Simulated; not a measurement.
Timings for C14H10O4Ru2: PBE, RPA@PBE and more

C14H10O4Ru2 has 30 atoms, and is taken here as neutral and with spin multiplicity 1. A run at the RPA@PBE/def2-SVP level (364 basis functions) took 6.0 s, on one NVIDIA H100 GPU and 2 threads of an AMD EPYC 7R13 (Zen 3), building on an earlier run.

Neighbour distances include: Ru–Ru 2.72 Å, Ru–C 1.85 to 2.32 Å, C–O 1.17 to 1.19 Å, C–C 1.43 to 1.45 Å. Single points, run with an electronic-structure code. Settings: no search from other starts; core potential; started from an earlier run. Hardware for each run: one NVIDIA H100 GPU and 2 threads of an AMD EPYC 7R13 (Zen 3).

Method     Basis                      Energy (hartree)  Correlation energy (hartree)  HOMO–LUMO gap (eV)  Wall time  Notes
PBE-D4     def2-SVP (364 functions)   −1028.96188       –                             2.52                3.1 s
r²SCAN-D4  def2-TZVP (698 functions)  −1030.46291       –                             2.73                6.0 s      density fitting
HF         def2-TZVP (698 functions)  −1023.98498       –                             9.44                4.9 s      density fitting; also forces
HSE06-D4   def2-TZVP (698 functions)  −1029.77699       –                             3.51                6.5 s      density fitting
PBE0-D4    def2-SVP (364 functions)   −1028.84661       –                             4.28                2.8 s
MP2        def2-SVP (364 functions)   −1026.68104       −3.70501                      –                   3.4 s      18 frozen orbitals
RPA@PBE    def2-SVP (364 functions)   −1027.94275       −5.19516                      –                   6.0 s      18 frozen orbitals

No ratio to PBE-D4/def2-SVP is drawn for the higher levels, because of different settings or a start from an earlier run.

The RPA@PBE/def2-SVP run was launched with:
    dft run in.yaml --threads 2 --pin off --events-out ev --progress --plain --max-ram 31744MiB --backend cuda --devices 0, --max-vram 18GiB

Times are wall-clock times, each measured once on a host shared with other jobs, which makes it rough. Other jobs may have used the GPU too. The program was a development build of December 2026, and later builds may differ in speed. Results belong to these settings; their convergence is not shown here.
